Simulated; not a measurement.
# The cost of calculations on Sn2F4

Sn2F4 has 6 atoms, and is taken here with a charge of −1 and with spin multiplicity 2. A run at the PBE0-D4/def2-TZVPD level (272 basis functions) finished in 6.0 s, on 4 threads of an AMD EPYC 9R45 (Zen 5). Every run below took under ten seconds.

Neighbour distances: Sn–Sn 3.45 Å, Sn–F 1.95 to 2.15 Å. Single points, computed with an electronic-structure code. Settings: def2-TZVPD (272 functions); unrestricted; no search from other starts; core potential. Each one ran with 4 threads of an AMD EPYC 9R45 (Zen 5).
- PBE-D4 (started from an earlier run): 1.7 s; energy −828.07019 hartree
- r²SCAN-D4 (started from an earlier run): 3.8 s; energy −828.43932 hartree
- PBE0-D4: 6.0 s; energy −828.06031 hartree

No ratio to PBE-D4 is drawn for r²SCAN-D4 or PBE0-D4, because of different settings or a start from an earlier run. The highest filled level lies above zero in at least one run, where the extra charge is then held only by the finite basis.

The PBE0-D4 run was launched with `dft run in.yaml --threads 4 --pin off --events-out ev --progress --plain --max-ram 4787MiB`.

Times are wall-clock times, each measured once on a shared host, where other jobs can slow it. The program was a development build of December 2026, and later builds may differ in speed. The results hold for the settings shown, and need not be converged.
